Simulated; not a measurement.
InSi2HF2 at 2 levels of theory: results, times and hardware

InSi2HF2 has 6 atoms, and is taken here as neutral and with spin multiplicity 1. A run at the r²SCAN-D4/def2-SVP level (95 basis functions) needed 2.5 s, on 1 thread of an Intel Xeon 6975P-C (Granite Rapids). Every run below took under ten seconds.

Neighbour distances: In–Si 2.72 to 2.80 Å, Si–F 1.74 to 1.76 Å, Si–H 1.51 Å. Single points, run with an electronic-structure code. Hardware for each run: 1 thread of an Intel Xeon 6975P-C (Granite Rapids).

Method     Basis                    Energy (hartree)  HOMO–LUMO gap (eV)  Wall time  Notes
r²SCAN-D4  def2-SVP (95 functions)  −968.99216        0.27                2.5 s      no search from other starts; core potential
HF         STO-3G (56 functions)    −6450.59792       –                   1.0 s

No cost ratio is given, since the runs differ in settings.

The r²SCAN-D4/def2-SVP run was launched with:
    dft run input.yaml --threads 1 --pin off --max-ram 2610MiB --events-out events.jsonl --progress --plain --runs-dir runs

Times are wall-clock times, each measured once on a host shared with other jobs, which makes it rough. The times of the program are those of a development build of December 2026. Unless noted, its times include a search for a lower state from other starts. Results belong to these settings; their convergence is not shown here.
